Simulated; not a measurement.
# How long does CCSD(T) take for C3H5BN2?

C3H5BN2 (SMILES Bn1ccnc1) has 11 atoms, and is taken here as neutral and with spin multiplicity 1. A run at the CCSD(T)/def2-SVP level (109 basis functions) needed 5.7 s, on 2 threads of an Intel Xeon 6975P-C (Granite Rapids). Every run below took under ten seconds.

Neighbour distances include: C–N 1.30 to 1.40 Å, C–C 1.37 Å, B–N 1.43 Å, C–H 1.09 Å. Single points, computed with an electronic-structure code. Each run used 2 threads of an Intel Xeon 6975P-C (Granite Rapids).

| Method | Basis | Energy (hartree) | Correlation energy (hartree) | HOMO–LUMO gap (eV) | Dipole (D) | Wall time | Notes |
| --- | --- | --- | --- | --- | --- | --- | --- |
| PBE0 | def2-SVPD (160 functions) | −251.21831 | – | 5.42 | 2.06 | 2.4 s | also forces |
| MP2 | def2-TZVPP (256 functions) | −251.17003 | −0.97016 | – | – | 4.2 s | 6 frozen orbitals |
| CCSD(T) | def2-SVP (109 functions) | −250.78617 | −0.86607 | – | – | 5.7 s | 6 frozen orbitals |

No ratio to PBE0/def2-SVPD is drawn for MP2/def2-TZVPP or CCSD(T)/def2-SVP, since the runs differ in settings.

Another geometry was used too. Neighbour distances include: C–N 1.29 to 1.39 Å, C–C 1.35 Å, B–N 1.41 Å, C–H 1.07 Å. Single point, run with an electronic-structure code. Settings: def2-SVP (109 functions); no search from other starts. r²SCAN-D4 took 0.94 s on 2 threads of an Intel Xeon 6975P-C (Granite Rapids). Result: energy −251.35115 hartree, HOMO–LUMO gap 3.92 eV.

The CCSD(T)/def2-SVP run was launched with `dft run input.yaml --threads 2 --pin off --max-ram 5220MiB --events-out events.jsonl --progress --plain --runs-dir runs`.

Times are wall-clock times, each measured once on a host shared with other jobs, which makes it rough. The times of the program are those of a development build of December 2026. Unless noted, its times include a search for a lower state from other starts. The results hold for the settings shown, and need not be converged.
